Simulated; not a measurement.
The cost of calculations on AlSiNH8O3

AlSiNH8O3 (SMILES [NH3+][AlH-]([OH])[O][SiH2]O) has 14 atoms, and is taken here as neutral and with spin multiplicity 1. A run at the CCSD(T)/def2-SVP level (132 basis functions) took 41 s, on 2 threads of an Arm Neoverse V1.

Neighbour distances include: Si–O 1.61 to 1.70 Å, Al–O 1.73 to 1.76 Å, Al–N 2.02 Å, Si–H 1.49 to 1.50 Å. Single points, run with an electronic-structure code. Each one ran with 2 threads of an Arm Neoverse V1.

Method   Basis                       Energy (hartree)  Correlation energy (hartree)  Wall time  Notes
MP2      def2-TZVPP (320 functions)  −816.12941        −1.16117                      27 s       14 frozen orbitals
CCSD(T)  def2-SVP (132 functions)    −815.39322        −0.97906                      41 s       14 frozen orbitals

No ratio is drawn from the two times, since the runs differ in settings.

Another geometry was used too. Neighbour distances include: Si–O 1.60 to 1.63 Å, Al–O 1.65 to 1.71 Å, Al–N 2.09 Å, Si–H 1.46 to 1.47 Å. Single point, run with an electronic-structure code. Settings: def2-SVP (132 functions); no search from other starts. r²SCAN-D4 took 3.3 s on 2 threads of an Arm Neoverse V1. Result: energy −816.80056 hartree, HOMO–LUMO gap 6.67 eV.

The CCSD(T)/def2-SVP run was launched with:
    dft run input.yaml --threads 2 --pin off --max-ram 6090MiB --events-out events.jsonl --progress --plain --runs-dir runs

Each time is the wall time of a single run on a host shared with other jobs, which makes it rough. The program was a development build of December 2026, and later builds may differ in speed. Unless noted, its times include a search for a lower state from other starts. The results hold for the settings shown, and need not be converged.
